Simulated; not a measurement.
# The cost of calculations on C2H6BFOSi

C2H6BFOSi has 12 atoms, and is taken here as neutral and with spin multiplicity 1. A run at the CCSD(T)/def2-TZVPP level (281 basis functions) took 5.5 min, on 4 threads of an Arm Neoverse V1. Every run below took under ten minutes.

Neighbour distances include: Si–C 1.88 to 1.89 Å, B–Si 2.43 Å, C–F 1.34 Å, C–O 1.50 Å. Single points, run with an electronic-structure code. Hardware for each run: 4 threads of an Arm Neoverse V1.

| Method | Basis | Energy (hartree) | Correlation energy (hartree) | HOMO–LUMO gap (eV) | Dipole (D) | Wall time | Notes |
| --- | --- | --- | --- | --- | --- | --- | --- |
| LDA | def2-TZVPP (281 functions) | −565.96533 | – | 4.93 | – | 1.7 s |  |
| revPBE-D4 | def2-TZVPP (281 functions) | −569.18978 | – | 5.01 | – | 2.7 s |  |
| B97M-V | def2-TZVPP (281 functions) | −569.18924 | – | 5.55 | – | 13 s |  |
| r²SCAN-D4 | def2-TZVPP (281 functions) | −569.14286 | – | 5.65 | 0.94 | 6.5 s | also forces |
| HSE06-D4 | def2-TZVPP (281 functions) | −568.86871 | – | 6.49 | – | 4.2 s |  |
| PBE0-D4 | def2-TZVPP (281 functions) | −568.88966 | – | 7.27 | – | 3.8 s |  |
| r²SCANh-D4 | def2-TZVPP (281 functions) | −569.12698 | – | 6.48 | – | 6.5 s |  |
| PBE-QIDH | def2-TZVPP (281 functions) | −568.75592 | – | – | – | 7.5 s | 10 frozen orbitals |
| MP2 | def2-QZVPP (535 functions) | −568.35887 | −1.12739 | – | – | 35 s | 10 frozen orbitals |
| RPA@PBE | def2-TZVPP (281 functions) | −568.83127 | −1.69614 | – | – | 8.0 s | 10 frozen orbitals |
| CCSD(T) | def2-TZVPP (281 functions) | −568.34018 | −1.12975 | – | – | 5.5 min | 10 frozen orbitals |

At the same numerical settings on the same kind of machine, PBE-QIDH/def2-TZVPP took about 4.4 times as long as LDA/def2-TZVPP, RPA@PBE/def2-TZVPP about 4.7 times and CCSD(T)/def2-TZVPP about 190 times. No ratio to LDA/def2-TZVPP is drawn for r²SCAN-D4/def2-TZVPP or MP2/def2-QZVPP, since the runs differ in settings.

The CCSD(T)/def2-TZVPP run was launched with `dft run in.yaml --threads 4 --pin off --events-out ev --progress --plain --max-ram 10444MiB`.

Times are wall-clock times, each measured once on a host shared with other jobs, which makes it rough. The program was a development build of December 2026, and later builds may differ in speed. Unless noted, its times include a search for a lower state from other starts. The results hold for the settings shown, and need not be converged.
